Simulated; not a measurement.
# Timings for CH7NOSi2: LDA, CCSD(T) and more

CH7NOSi2 has 12 atoms, and is taken here as neutral and with spin multiplicity 1. A run at the CCSD(T)/def2-TZVPP level (275 basis functions) finished in 3.0 min, on 4 threads of an Arm Neoverse V2. Every run below took under five minutes.

Neighbour distances include: Si–Si 2.44 Å, Si–O 1.67 to 1.68 Å, Si–N 1.73 Å, Si–C 1.85 Å. Single points, computed with an electronic-structure code. Each one ran with 4 threads of an Arm Neoverse V2.

| Method | Basis | Energy (hartree) | Correlation energy (hartree) | HOMO–LUMO gap (eV) | Dipole (D) | Wall time | Notes |
| --- | --- | --- | --- | --- | --- | --- | --- |
| LDA | def2-TZVPP (275 functions) | −747.80809 | – | 4.96 | – | 1.3 s |  |
| BLYP-D4 | def2-TZVPP (275 functions) | −751.46422 | – | 5.13 | – | 2.4 s |  |
| B97M-V | def2-TZVPP (275 functions) | −751.33545 | – | 5.75 | – | 10 s |  |
| r²SCAN-D4 | def2-TZVPP (275 functions) | −751.37105 | – | 5.82 | 2.10 | 5.5 s | also forces |
| HSE06-D4 | def2-TZVPP (275 functions) | −751.05706 | – | 6.56 | – | 3.4 s |  |
| LC-ωPBE | def2-TZVPP (275 functions) | −751.22912 | – | 12.27 | – | 2.7 s |  |
| PBE0-D4 | def2-TZVPP (275 functions) | −751.07956 | – | 7.34 | – | 3.2 s |  |
| B2PLYP | def2-TZVPP (275 functions) | −751.14284 | – | – | – | 6.0 s | 13 frozen orbitals |
| MP2 | def2-QZVPP (521 functions) | −750.31369 | −0.91880 | – | – | 23 s | 13 frozen orbitals |
| RPA@PBE | def2-TZVPP (275 functions) | −750.72152 | −1.41949 | – | – | 6.0 s | 13 frozen orbitals |
| CCSD(T) | def2-TZVPP (275 functions) | −750.29863 | −0.93125 | – | – | 3.0 min | 13 frozen orbitals |

With matching settings and hardware, B2PLYP/def2-TZVPP took about 4.6 times as long as LDA/def2-TZVPP, RPA@PBE/def2-TZVPP about 4.6 times and CCSD(T)/def2-TZVPP about 140 times. No ratio to LDA/def2-TZVPP is drawn for r²SCAN-D4/def2-TZVPP or MP2/def2-QZVPP, since the runs differ in settings.

The CCSD(T)/def2-TZVPP run was launched with `dft run in.yaml --threads 4 --pin off --events-out ev --progress --plain --max-ram 10444MiB`.

Times are wall-clock times, each measured once on a shared host, where other jobs can slow it. The times of the program are those of a development build of December 2026. Unless noted, its times include a search for a lower state from other starts. Results belong to these settings; their convergence is not shown here.
